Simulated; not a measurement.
# C5H6N2O: results and run times by method

C5H6N2O (SMILES Nc1c[nH]c(C=O)c1) has 14 atoms, and is taken here as neutral and with spin multiplicity 1. A run at the CCSD(T)/def2-SVP level (142 basis functions) finished in 1.8 min, on 2 threads of an Intel Xeon at 2.5 GHz (Skylake/Cascade Lake). Every run below took under five minutes.

Neighbour distances include: C–O 1.22 Å, C–N 1.36 to 1.40 Å, C–C 1.40 to 1.45 Å, N–H 1.01 to 1.02 Å. Single points, computed with an electronic-structure code. Each one ran with 2 threads of an Intel Xeon at 2.5 GHz (Skylake/Cascade Lake).

| Method | Basis | Energy (hartree) | Correlation energy (hartree) | Wall time | Notes |
| --- | --- | --- | --- | --- | --- |
| MP2 | def2-TZVPP (332 functions) | −378.15141 | −1.43474 | 43 s | 8 frozen orbitals |
| CCSD(T) | def2-SVP (142 functions) | −377.53840 | −1.25022 | 1.8 min | 8 frozen orbitals |

No cost ratio is given, since the runs differ in settings.

Another geometry was used too. Neighbour distances include: C–O 1.22 Å, C–N 1.35 to 1.39 Å, C–C 1.39 to 1.43 Å, N–H 1.01 Å. Single point, run with an electronic-structure code. Settings: def2-SVP (142 functions); no search from other starts. r²SCAN-D4 took 6.6 s on 2 threads of an Intel Xeon at 2.5 GHz (Skylake/Cascade Lake). Result: energy −378.37550 hartree, HOMO–LUMO gap 2.99 eV.

The CCSD(T)/def2-SVP run was launched with `dft run input.yaml --threads 2 --pin off --max-ram 5220MiB --events-out events.jsonl --progress --plain --runs-dir runs`.

Times are wall-clock times, each measured once on a host shared with other jobs, which makes it rough. The times of the program are those of a development build of December 2026. Unless noted, its times include a search for a lower state from other starts. The results hold for the settings shown, and need not be converged.
